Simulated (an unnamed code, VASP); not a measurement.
# What PBE and r²SCAN cost for Sr2Nb2O6

The system is a slab of composition Sr2Nb2O6. A run at the r²SCAN level (10 atoms, 10×10×1 k mesh) needed 34 min in VASP, with 1 MPI rank on an Intel Xeon.

Starting cell: 10 atoms, edges of 4.062, 4.062 and 21.093 Å, angles of 90°. Relaxation of the atoms, run with the unnamed code. Further output: fields on a grid. Settings: plane waves to 420 eV with PAW; a 9×9×1 k mesh; no spin polarisation; PBE. Result: no gap.

Another structure of this composition: 10 atoms, edges of 4.038, 4.038 and 20.056 Å, angles of 90°. Single point with forces and stress, run with VASP 6.6.1. Settings: plane waves to 580 eV with PAW (Nb_sv, O, Sr_sv); a 10×10×1 k mesh; no spin polarisation. r²SCAN took 34 min with 1 MPI rank on an Intel Xeon. Result: no gap, largest force 0.051 eV/Å.

The time of r²SCAN includes a first step with PBE, which took 12 min.

Each step of the r²SCAN run was launched with `mpirun -np 1 vasp_std > vasp.out`.

Each time is the wall time of a single run on a host shared with other jobs, which makes it rough. The unnamed code was a development build of December 2026. Results belong to these settings; their convergence is not shown here.
